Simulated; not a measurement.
# Nb3O5 at 3 levels of theory: results, times and hardware

Nb3O5 has 8 atoms, and is taken here with a charge of +1 and with spin multiplicity 3, which need not be its ground state. A run at the PBE0-D4/def2-TZVP level (275 basis functions) finished in 25 s, on one NVIDIA H100 GPU and 2 threads of an AMD EPYC 7R13 (Zen 3). Every run below took under a minute.

Neighbour distances: Nb–Nb 2.75 to 3.05 Å, Nb–O 1.68 to 1.96 Å. Single points, run with an electronic-structure code. Settings: def2-TZVP (275 functions); unrestricted; no search from other starts; core potential. Hardware for each run: one NVIDIA H100 GPU and 2 threads of an AMD EPYC 7R13 (Zen 3).

| Method | Energy (hartree) | Wall time | Notes |
| --- | --- | --- | --- |
| PBE-D4 | −547.01263 | 12 s | started from an earlier run |
| r²SCAN-D4 | −547.20613 | 14 s | started from an earlier run |
| PBE0-D4 | −546.82263 | 25 s |  |

No ratio to PBE-D4 is drawn for r²SCAN-D4 or PBE0-D4, because of different settings or a start from an earlier run.

The PBE0-D4 run was launched with `dft run in.yaml --threads 2 --pin off --events-out ev --progress --plain --max-ram 32768MiB --backend cuda --devices 0, --max-vram 18GiB`.

Each time is the wall time of a single run on a host shared with other jobs, which makes it rough. Other jobs may have used the GPU too. The program was a development build of December 2026, and later builds may differ in speed. Results belong to these settings; their convergence is not shown here.
